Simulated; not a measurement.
# TlGaTe2: results and run times by method

The system is a crystal of composition TlGaTe2. A run at the r²SCAN level (8 atoms, 6×6×6 k mesh) finished in 33 s, on 2 threads of an Arm Neoverse V2. Every run below took under a minute.

Cell: 8 atoms, space group I4/mcm, edges of 6.892 Å, angles of 104.2°, 104.2° and 120.5°, 30.61 Å³ per atom. Single points with forces, stress and bands on a path, run with an electronic-structure code. Settings: a 6×6×6 k mesh; no spin polarisation. Each one ran with 2 threads of an Arm Neoverse V2.

| Method | Basis | Gap (eV) | Pressure (GPa) | Largest force (eV/Å) | Wall time |
| --- | --- | --- | --- | --- | --- |
| PBE | PAW, 420 eV | 0.47 | 1.9 | 0.245 | 14 s |
| r²SCAN | PAW, 500 eV | 0.80 | 0.9 | 0.034 | 33 s |

No cost ratio is given, since the runs differ in settings.

The r²SCAN run was launched with `dft run input.yaml --threads 2 --pin off --max-ram 3686MiB --backend cpu --events-out ev --progress --plain --runs-dir out`.

Times are wall-clock times, each measured once on a host shared with other jobs, which makes it rough. The program was a development build of December 2026, and later builds may differ in speed. Gaps are read on the k mesh, which can miss the band edges. The results hold for the settings shown, and need not be converged.
